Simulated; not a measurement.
How long does CCSDT(Q) take for BGeN?

BGeN has 3 atoms, and is taken here as neutral and with spin multiplicity 5, which need not be its ground state. A run at the CCSDT(Q)/cc-pVTZ level (103 basis functions) finished in 44 s, on one NVIDIA H100 GPU and 2 threads of an AMD EPYC 7R13 (Zen 3). Every run below took under a minute.

Neighbour distances: Ge–N 1.68 Å, B–Ge 1.91 Å. Single points, run with an electronic-structure code. Settings: unrestricted.

Method    Basis                    Energy (hartree)  Correlation energy (hartree)  Wall time  Hardware                                            Notes
PBE       cc-pVTZ (103 functions)  −2155.95827       –                             7.5 s      1 × NVIDIA H100 + 2 threads, AMD EPYC 7R13 (Zen 3)
r²SCAN    cc-pVTZ (103 functions)  −2156.32685       –                             5.5 s      1 × NVIDIA H100 + 2 threads, AMD EPYC 7R13 (Zen 3)
HF        cc-pVTZ (103 functions)  −2154.32237       –                             11 s       1 thread, AMD EPYC 7R13 (Zen 3)
B3LYP     cc-pVTZ (103 functions)  −2156.41055       –                             4.8 s      1 × NVIDIA H100 + 2 threads, AMD EPYC 7R13 (Zen 3)
PBE0      cc-pVTZ (103 functions)  −2156.00822       –                             5.5 s      1 × NVIDIA H100 + 2 threads, AMD EPYC 7R13 (Zen 3)
ωB97M-V   cc-pVTZ (103 functions)  −2156.21689       –                             6.5 s      1 × NVIDIA H100 + 2 threads, AMD EPYC 7R13 (Zen 3)
B2PLYP    cc-pVTZ (103 functions)  −2155.88428       –                             6.0 s      1 × NVIDIA H100 + 2 threads, AMD EPYC 7R13 (Zen 3)  16 frozen orbitals
MP2       cc-pVDZ (55 functions)   −2154.47212       −0.24126                      24 s       1 thread, Intel Xeon at 2.5 GHz                     11 frozen orbitals; also forces
RPA@PBE   cc-pVTZ (103 functions)  −2154.82189       −0.55535                      15 s       1 × NVIDIA H100 + 2 threads, AMD EPYC 7R13 (Zen 3)  16 frozen orbitals
CCSD(T)   cc-pVTZ (103 functions)  −2154.65760       −0.33520                      27 s       1 × NVIDIA H100 + 2 threads, AMD EPYC 7R13 (Zen 3)  16 frozen orbitals
CCSDT(Q)  cc-pVTZ (103 functions)  −2154.66263       −0.34023                      44 s       1 × NVIDIA H100 + 2 threads, AMD EPYC 7R13 (Zen 3)  16 frozen orbitals

No ratio to PBE/cc-pVTZ is drawn for the higher levels, because of different hardware or settings or searches for a lower state. ⟨S²⟩ of the unrestricted determinant reaches 6.25, against 6.00 for a pure spin state. CCSDT(Q)/cc-pVTZ lies 5.03 millihartree below CCSD(T)/cc-pVTZ. The T1 diagnostic reaches 0.059, so coupled cluster is less dependable here than usual.

The CCSDT(Q)/cc-pVTZ run was launched with:
    dft run in.yaml --threads 2 --pin off --events-out ev --progress --plain --max-ram 24576MiB --backend cuda --devices 0, --max-vram 18GiB

Each time is the wall time of a single run on a shared host, where other jobs can slow it. Other jobs may have used the GPU too. The program was a development build of December 2026, and later builds may differ in speed. Unless noted, its times include a search for a lower state from other starts. The results hold for the settings shown, and need not be converged.
